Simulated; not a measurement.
How long does CCSD(T) take for CH5MgSi?

CH5MgSi has 8 atoms, and is taken here with a charge of −1 and with spin multiplicity 1. A run at the CCSD(T)/def2-TZVPPD level (205 basis functions) needed 98 s, on 2 threads of an Arm Neoverse V1.

Neighbour distances include: Mg–Si 3.04 Å, Si–C 1.78 Å, Mg–C 2.34 Å, Si–H 1.54 Å. Single points, computed with an electronic-structure code. Settings: def2-TZVPPD (205 functions). Each run used 2 threads of an Arm Neoverse V1.

Method     Energy (hartree)  Correlation energy (hartree)  HOMO–LUMO gap (eV)  Wall time  Notes
PBE-D4     −530.34668        –                             –                   3.1 s
r²SCAN-D4  −530.59621        –                             –                   6.5 s
B3LYP-D4   −530.74353        –                             –                   3.8 s
PBE0-D4    −530.39830        –                             4.27                3.6 s
ωB97M-V    −530.61237        –                             –                   14 s
CCSD(T)    −529.88218        −0.59470                      –                   98 s       7 frozen orbitals

With matching settings and hardware, r²SCAN-D4 took about 2.1 times as long as PBE-D4, ωB97M-V about 4.3 times and CCSD(T) about 31 times.

The CCSD(T) run was launched with:
    dft run in.yaml --threads 2 --pin off --events-out ev --progress --plain --max-ram 4352MiB

Each time is the wall time of a single run on a host shared with other jobs, which makes it rough. The program was a development build of December 2026, and later builds may differ in speed. Unless noted, its times include a search for a lower state from other starts. Results belong to these settings; their convergence is not shown here.
